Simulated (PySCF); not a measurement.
# What PBE and MP2 cost for C2H7FSeSi

C2H7FSeSi (SMILES C[Se]C(F)[SiH3]) has 12 atoms, and is taken here as neutral and with spin multiplicity 1. A run at the MP2/pcseg-1 level (122 basis functions) finished in 52 s in PySCF, on 1 thread of an Arm Neoverse V1.

Neighbour distances include: C–Se 1.95 to 1.97 Å, Si–C 1.93 Å, C–F 1.38 Å, Si–H 1.46 Å. Single points with forces, run with PySCF 2.14.0. Each run used 1 thread of an Arm Neoverse V1.
- PBE (def2-SVP, 127 functions): 79 s; energy −2870.03924 hartree, HOMO–LUMO gap 4.44 eV, dipole 1.19 D
- HF (def2-SVP, 127 functions): 20 s; energy −2867.46686 hartree, HOMO–LUMO gap 12.64 eV, dipole 1.51 D
- B3LYP (6-31G*, 113 functions; Cartesian functions): 79 s; energy −2871.02802 hartree, HOMO–LUMO gap 6.05 eV, dipole 1.35 D
- PBE0 (def2-SVP, 127 functions): 83 s; energy −2870.16216 hartree, HOMO–LUMO gap 6.53 eV, dipole 1.29 D
- TPSSh (def2-SVP, 127 functions): 2.6 min; energy −2870.73184 hartree, HOMO–LUMO gap 5.53 eV, dipole 1.28 D
- MP2 (pcseg-1, 122 functions; 17 frozen orbitals): 52 s; energy −2868.29501 hartree, correlation energy −0.68755 hartree

With matching settings and hardware, PBE0/def2-SVP took about as long as PBE/def2-SVP. No ratio to PBE/def2-SVP is drawn for B3LYP/6-31G* or MP2/pcseg-1, since the runs differ in settings.

The MP2/pcseg-1 run was launched with `OMP_NUM_THREADS=1 python input.py`.

Each time is the wall time of a single run on a shared host, where other jobs can slow it. Results belong to these settings; their convergence is not shown here.
